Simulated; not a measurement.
# Timings for SrTiO3: PBE and r²SCAN

The system is a periodic cell of composition SrTiO3. A run at the r²SCAN level (40 atoms, 1×1×1 shifted k mesh) finished in 21 s, on 7 threads of an Arm Neoverse V2. Every run below took under a minute.

Cell: 40 atoms, space group P1, edges of 7.783 Å, angles of 90°, 11.79 Å³ per atom. Single points with forces, populations and analysis of states, run with an electronic-structure code. Settings: a 1×1×1 shifted k mesh; no spin polarisation; symmetry off. Each run used 7 threads of an Arm Neoverse V2.
- PBE (plane waves to 420 eV with PAW): 11 s; gap 2.53 eV, largest force 2.334 eV/Å
- r²SCAN (plane waves to 500 eV with PAW): 21 s; gap 2.89 eV, largest force 2.436 eV/Å

No cost ratio is given, since the runs differ in settings. The forces show that the atoms are well away from equilibrium.

The r²SCAN run was launched with `dft run in.yaml --threads 7 --pin off --max-ram 26600MiB --runs-dir r --events-out ev --progress --plain`.

Times are wall-clock times, each measured once on a host shared with other jobs, which makes it rough. The program was a development build of December 2026, and later builds may differ in speed. Gaps are read on the k mesh, which can miss the band edges. The 1×1×1 mesh is coarse, and a denser one would cost more. The results hold for the settings shown, and need not be converged.
